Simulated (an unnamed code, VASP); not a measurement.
# How long does HSE06 take for Ti4Sn2O12?

The system is an interface cell of composition Ti4Sn2O12. A run at the HSE06 level (18 atoms, 4×4×1 k mesh) finished in 37 s in the unnamed code, on 7 threads of an Arm Neoverse V2.

Cell: 18 atoms, edges of 4.591, 4.591 and 9.222 Å, angles of 90°. Single points with forces, populations and analysis of states, computed with the unnamed code. Settings: a 4×4×1 k mesh; no spin polarisation. Each one ran with 7 threads of an Arm Neoverse V2.

| Method | Basis | Gap (eV) | Largest force (eV/Å) | Wall time |
| --- | --- | --- | --- | --- |
| r²SCAN | PAW, 500 eV | 2.39 | 0.210 | 4.0 s |
| HSE06 | PAW, 420 eV | 3.60 | 0.165 | 37 s |

No ratio is drawn from the two times, since the runs differ in settings.

The cell is the same as above. Single points with forces and stress, run with VASP 6.6.1. Settings: no spin polarisation. Hardware for each run: 1 MPI rank on an Intel Xeon.

| Method | Basis | k mesh | Gap (eV) | Largest force (eV/Å) |
| --- | --- | --- | --- | --- |
| PBEsol | PAW (O, Sn_d, Ti_sv), 520 eV | 5×5×1 | 1.91 | 0.029 |
| r²SCAN | PAW (O, Sn_d, Ti_sv), 580 eV | 4×4×1 | 2.41 | 0.193 |

Each step of the r²SCAN (VASP) run was launched with `mpirun -np 1 vasp_std > vasp.out`.

Each time is the wall time of a single run on a host shared with other jobs, which makes it rough. The times of the unnamed code are those of a development build of December 2026. Gaps lie between the cell's highest filled and lowest empty level on the k mesh. The results hold for the settings shown, and need not be converged.
